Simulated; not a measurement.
# What PBE and CCSD(T) cost for C2H4OSi

C2H4OSi has 8 atoms, and is taken here as neutral and with spin multiplicity 1. A run at the CCSD(T)/def2-TZVPP level (191 basis functions) finished in 41 s, on 2 threads of an Arm Neoverse V2. Every run below took under a minute.

Neighbour distances include: Si–C 1.84 Å, C–O 1.33 Å, C–C 1.35 Å, Si–H 1.53 Å. Single points, run with an electronic-structure code. Settings: def2-TZVPP (191 functions). Hardware for each run: 2 threads of an Arm Neoverse V2.

| Method | Energy (hartree) | Correlation energy (hartree) | HOMO–LUMO gap (eV) | Wall time | Notes |
| --- | --- | --- | --- | --- | --- |
| PBE-D4 | −443.00395 | – | – | 1.8 s |  |
| r²SCAN-D4 | −443.21491 | – | – | 3.3 s |  |
| B3LYP-D4 | −443.36387 | – | – | 2.2 s |  |
| PBE0-D4 | −443.03356 | – | 3.92 | 2.3 s |  |
| ωB97M-V | −443.25108 | – | – | 7.0 s |  |
| CCSD(T) | −442.57870 | −0.72221 | – | 41 s | 8 frozen orbitals |

With matching settings and hardware, r²SCAN-D4 took about 1.8 times as long as PBE-D4, ωB97M-V about 3.9 times and CCSD(T) about 23 times.

The CCSD(T) run was launched with `dft run in.yaml --threads 2 --pin off --events-out ev --progress --plain --max-ram 4352MiB`.

Times are wall-clock times, each measured once on a host shared with other jobs, which makes it rough. The program was a development build of December 2026, and later builds may differ in speed. Unless noted, its times include a search for a lower state from other starts. Results belong to these settings; their convergence is not shown here.
